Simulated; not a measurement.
# The cost of calculations on In9N9H24

In9N9H24 has 42 atoms, and is taken here with a charge of −1 and with spin multiplicity 2. A run at the PBE0-D4/def2-TZVP level (873 basis functions) took 25 s, on one NVIDIA H100 GPU and 2 threads of an AMD EPYC 7R13 (Zen 3). Every run below took under a minute.

Neighbour distances: In–N 2.18 to 2.28 Å, In–H 1.74 Å, N–H 1.03 to 1.04 Å. Single points, run with an electronic-structure code. Settings: def2-TZVP (873 functions); unrestricted; no search from other starts; density fitting; core potential. Hardware for each run: one NVIDIA H100 GPU and 2 threads of an AMD EPYC 7R13 (Zen 3).
- PBE-D4 (started from an earlier run): 15 s; energy −2218.44233 hartree
- PBE0-D4: 25 s; energy −2218.44803 hartree

No cost ratio is given, since the runs differ in settings. The highest filled level lies above zero in at least one run, where the extra charge is then held only by the finite basis.

The PBE0-D4 run was launched with `dft run in.yaml --threads 2 --pin off --events-out ev --progress --plain --max-ram 32768MiB --backend cuda --devices 0, --max-vram 18GiB`.

Each time is the wall time of a single run on a host shared with other jobs, which makes it rough. Other jobs may have used the GPU too. The times of the program are those of a development build of December 2026. Results belong to these settings; their convergence is not shown here.
